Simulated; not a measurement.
# The cost of calculations on CH4GeOS

CH4GeOS has 8 atoms, and is taken here as neutral and with spin multiplicity 1. A geometry optimisation at the PBE0/def2-SVP level (98 basis functions) needed 11 s, on 2 threads of an Intel Xeon 6975P-C (Granite Rapids). Every run below took under a minute.

Neighbour distances at the start include: Ge–S 2.13 Å, Ge–O 1.78 Å, Ge–C 2.36 Å, C–S 1.81 Å. Geometry optimisations, computed with an electronic-structure code. Settings: def2-SVP (98 functions).

| Method | Energy (hartree) | Dipole (D) | Wall time | Hardware |
| --- | --- | --- | --- | --- |
| PBE-D4 | −2589.84579 | 0.88 | 6.0 s | 4 threads, Arm Neoverse V2 |
| PBE0 | −2589.93155 | 0.99 | 11 s | 2 threads, Intel Xeon 6975P-C (Granite Rapids) |

No ratio is drawn from the two times, since the runs differ in hardware and settings.

The PBE0 run was launched with `dft run input.yaml --threads 2 --pin off --max-ram 3072MiB --backend cpu --events-out ev --progress --plain --runs-dir out`.

Each time is the wall time of a single run on a host shared with other jobs, which makes it rough. The program was a development build of December 2026, and later builds may differ in speed. Unless noted, its times include a search for a lower state from other starts. Results belong to these settings; their convergence is not shown here.
